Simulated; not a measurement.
# C3H9NSi3 at 3 levels of theory: results, times and hardware

C3H9NSi3 (SMILES C=C[Si]([SiH3])([SiH3])C#N) has 16 atoms, and is taken here as neutral and with spin multiplicity 1. A run at the CCSD(T)/def2-SVP level (155 basis functions) took 80 s, on 2 threads of an Intel Xeon at 2.5 GHz (Skylake/Cascade Lake). Every run below took under five minutes.

Neighbour distances include: Si–Si 2.35 Å, Si–C 1.86 to 1.87 Å, C–N 1.17 Å, C–C 1.34 Å. Single points, computed with an electronic-structure code. Each one ran with 2 threads of an Intel Xeon at 2.5 GHz (Skylake/Cascade Lake).

| Method | Basis | Energy (hartree) | Correlation energy (hartree) | Wall time | Notes |
| --- | --- | --- | --- | --- | --- |
| MP2 | def2-TZVPP (376 functions) | −1041.19679 | −1.02921 | 53 s | 19 frozen orbitals |
| CCSD(T) | def2-SVP (155 functions) | −1040.62082 | −0.95699 | 80 s | 19 frozen orbitals |

No ratio is drawn from the two times, since the runs differ in settings.

Another geometry was used too. Neighbour distances include: Si–Si 2.33 Å, Si–C 1.88 to 1.90 Å, C–N 1.15 Å, C–C 1.32 Å. Single point, computed with an electronic-structure code. Settings: def2-SVP (155 functions); no search from other starts. r²SCAN-D4 took 5.4 s on 2 threads of an Intel Xeon at 2.5 GHz (Skylake/Cascade Lake). Result: energy −1042.33416 hartree, HOMO–LUMO gap 5.29 eV.

The CCSD(T)/def2-SVP run was launched with `dft run input.yaml --threads 2 --pin off --max-ram 5220MiB --events-out events.jsonl --progress --plain --runs-dir runs`.

Each time is the wall time of a single run on a host shared with other jobs, which makes it rough. The times of the program are those of a development build of December 2026. Unless noted, its times include a search for a lower state from other starts. Results belong to these settings; their convergence is not shown here.
